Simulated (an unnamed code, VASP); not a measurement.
# How long does r²SCAN take for Al4SbN3?

The system is a crystal of composition Al4SbN3. A run at the r²SCAN level (8 atoms, 6×6×6 k mesh) finished in 4.6 s in the unnamed code, on 4 threads of an Arm Neoverse V2.

Cell: 8 atoms, space group P-43m, edges of 4.834 Å, angles of 90°, 14.12 Å³ per atom. Single points with forces, stress and bands on a path, run with the unnamed code. Settings: a 6×6×6 k mesh; no spin polarisation. Each one ran with 4 threads of an Arm Neoverse V2.
- PBE (plane waves to 420 eV with PAW): 3.9 s; no gap, pressure 3.0 GPa, largest force 0.202 eV/Å
- r²SCAN (plane waves to 500 eV with PAW): 4.6 s; no gap, pressure 0.0 GPa, largest force 0.000 eV/Å

No cost ratio is given, since the runs differ in settings.

Starting cell: 8 atoms, space group P-43m, edges of 4.864 Å, angles of 90°, 14.38 Å³ per atom. Relaxation of cell and atoms, computed with VASP 6.6.1. Settings: plane waves to 660 eV with PAW (Al, N, Sb); a 6×6×6 k mesh; no spin polarisation; r²SCAN with 1 MPI rank on an AMD EPYC (Zen 5). Result: relaxed volume 14.08 Å³/atom, no gap.

The r²SCAN (unnamed code) run was launched with `dft run input.yaml --threads 4 --pin off --max-ram 6451MiB --backend cpu --events-out ev --progress --plain --runs-dir out`.

Each time is the wall time of a single run on a shared host, where other jobs can slow it. The unnamed code was a development build of December 2026, and later builds may differ in speed. The results hold for the settings shown, and need not be converged.
